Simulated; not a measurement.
How long does CCSD(T) take for BH2OBrF2?

BH2OBrF2 has 7 atoms, and is taken here as neutral and with spin multiplicity 1. A run at the CCSD(T)/def2-TZVPP level (200 basis functions) finished in 1.9 min, on 4 threads of an Arm Neoverse V2.

Neighbour distances: B–F 1.31 to 1.32 Å, B–O 1.35 Å, Br–H 1.43 Å, O–H 0.96 Å. No bond of normal length joins BHOF2 and HBr, which come within 2.05 Å. The geometry need not be a minimum. Single points, run with an electronic-structure code. Each one ran with 4 threads of an Arm Neoverse V2.

Method     Basis                       Energy (hartree)  Correlation energy (hartree)  HOMO–LUMO gap (eV)  Wall time  Notes
LDA        def2-TZVPP (200 functions)  −2869.79162       –                             –                   0.75 s
PBE-D4     def2-TZVPP (200 functions)  −2874.74465       –                             –                   1.2 s
B97M-V     def2-TZVPP (200 functions)  −2874.89392       –                             –                   5.5 s
r²SCAN-D4  def2-TZVPP (200 functions)  −2875.29192       –                             –                   2.5 s
HF         STO-3G (40 functions)       −2840.27069       –                             –                   0.10 s
B3LYP-D4   def2-TZVPP (200 functions)  −2875.48228       –                             –                   2.0 s
PBE0-D4    def2-TZVPP (200 functions)  −2874.83926       –                             8.23                2.0 s
ωB97M-V    def2-TZVPP (200 functions)  −2875.21685       –                             –                   6.0 s
B2PLYP     def2-TZVPP (200 functions)  −2874.88505       –                             –                   3.4 s      13 frozen orbitals
MP2        def2-QZVPP (377 functions)  −2873.91287       −1.51112                      –                   12 s       13 frozen orbitals
RPA@PBE    def2-TZVPP (200 functions)  −2873.95732       −1.67944                      –                   3.4 s      13 frozen orbitals
CCSD(T)    def2-TZVPP (200 functions)  −2873.50461       −1.16616                      –                   1.9 min    13 frozen orbitals

At the same numerical settings on the same kind of machine, B2PLYP/def2-TZVPP took about 2.8 times as long as PBE-D4/def2-TZVPP, RPA@PBE/def2-TZVPP about 2.8 times and CCSD(T)/def2-TZVPP about 93 times. No ratio to PBE-D4/def2-TZVPP is drawn for MP2/def2-QZVPP, since the runs differ in settings.

The CCSD(T)/def2-TZVPP run was launched with:
    dft run in.yaml --threads 4 --pin off --events-out ev --progress --plain --max-ram 9574MiB

Each time is the wall time of a single run on a shared host, where other jobs can slow it. The program was a development build of December 2026, and later builds may differ in speed. Unless noted, its times include a search for a lower state from other starts. The results hold for the settings shown, and need not be converged.
